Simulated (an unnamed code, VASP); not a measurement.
# How long does r²SCAN take for ScMn6Ge6?

The system is a crystal of composition ScMn6Ge6. A run at the r²SCAN level (13 atoms, 8×8×4 k mesh) took 33 min in VASP, with 1 MPI rank on an AMD EPYC (Zen 5).

Starting cell: 13 atoms, space group P6/mmm, edges of 5.101, 5.101 and 8.120 Å, angles of 90°, 90° and 120°, 14.08 Å³ per atom. Relaxation of cell and atoms, computed with the unnamed code. Further output: populations. Settings: plane waves to 420 eV with PAW; a 9×9×4 k mesh; spin-polarised; PBE. Result: relaxed volume 14.15 Å³/atom, no gap, net moment 11.50 μB.

Another cell: 13 atoms, space group P6/mmm, edges of 5.161, 5.161 and 8.076 Å, angles of 90°, 90° and 120°, 14.33 Å³ per atom. Single point with forces and stress, run with VASP 6.6.1. Settings: plane waves to 550 eV with PAW (Ge_d, Mn_pv, Sc_sv); an 8×8×4 k mesh; no spin polarisation. r²SCAN took 33 min with 1 MPI rank on an AMD EPYC (Zen 5). Result: no gap, pressure −12.2 GPa, largest force 0.923 eV/Å.

The forces show that the atoms are well away from equilibrium. The time of r²SCAN includes a first step with PBE, which took 9.7 min.

Each step of the r²SCAN run was launched with `mpirun -np 1 vasp_std > vasp.out`.

Times are wall-clock times, each measured once on a shared host, where other jobs can slow it. The results hold for the settings shown, and need not be converged.
